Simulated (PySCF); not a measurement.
# C3H5BClN: results and run times by method

C3H5BClN (SMILES C#CCB(N)Cl) has 11 atoms, and is taken here as neutral and with spin multiplicity 1. An NMR calculation at the B3LYP/pcSseg-2 level (293 basis functions) needed 40 s in PySCF, on 1 thread of an Arm Neoverse V1. Every run below took under a minute.

Neighbour distances include: B–Cl 1.78 Å, C–C 1.21 to 1.45 Å, B–N 1.38 Å, B–C 1.59 Å. NMR calculations, computed with PySCF 2.14.0 (with in-house routines). Settings: pcSseg-2 (293 functions); density fitting. Each one ran with 1 thread of an Arm Neoverse V1.
- LDA: 49 s; mean C shielding 118.6 ppm, mean H shielding 27.75 ppm, HOMO–LUMO gap 5.80 eV
- PBE: 54 s; mean C shielding 121.5 ppm, mean H shielding 28.19 ppm, HOMO–LUMO gap 5.87 eV
- B3LYP: 40 s; mean C shielding 121.6 ppm, mean H shielding 28.46 ppm, HOMO–LUMO gap 7.64 eV
- PBE0: 52 s; mean C shielding 125.1 ppm, mean H shielding 28.29 ppm, HOMO–LUMO gap 8.12 eV
- WP04: 51 s; mean C shielding 117.8 ppm, mean H shielding 28.76 ppm, HOMO–LUMO gap 7.17 eV

At the same numerical settings on the same kind of machine, PBE0 took about as long as PBE.

Each time is the wall time of a single run on a shared host, where other jobs can slow it. The results hold for the settings shown, and need not be converged.
